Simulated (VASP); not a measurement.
Mg2La at 3 levels of theory: results, times and hardware

The system is a crystal of composition Mg2La. A relaxation of cell and atoms at the r²SCAN level (6 atoms, 8×8×8 k mesh) needed 36 min in VASP, with 1 MPI rank on an AMD EPYC (Zen 5).

Starting cell: 6 atoms, space group Fd-3m, edges of 6.230 Å, angles of 60°, 28.49 Å³ per atom. Relaxations of cell and atoms, computed with VASP 6.6.1. Settings: no spin polarisation.

Method  Basis                 k mesh    Relaxed volume (Å³/atom)  Gap (eV)  Wall time  Hardware
LDA     PAW (La, Mg), 600 eV  8×8×8     25.96                     none      3.8 min    1 MPI rank, AMD EPYC 9R45 (Zen 5)
PBEsol  PAW (La, Mg), 600 eV  10×10×10  27.24                     none      14 min     1 MPI rank, Intel Xeon
r²SCAN  PAW (La, Mg), 660 eV  8×8×8     28.23                     none      36 min     1 MPI rank, AMD EPYC (Zen 5)

No ratio to LDA is drawn for r²SCAN, since the runs differ in hardware and settings. The time of r²SCAN includes a first relaxation with PBE, which took 4.4 min.

Each step of the r²SCAN run was launched with:
    mpirun -np 1 vasp_std > vasp.out

Times are wall-clock times, each measured once on a shared host, where other jobs can slow it. The results hold for the settings shown, and need not be converged.
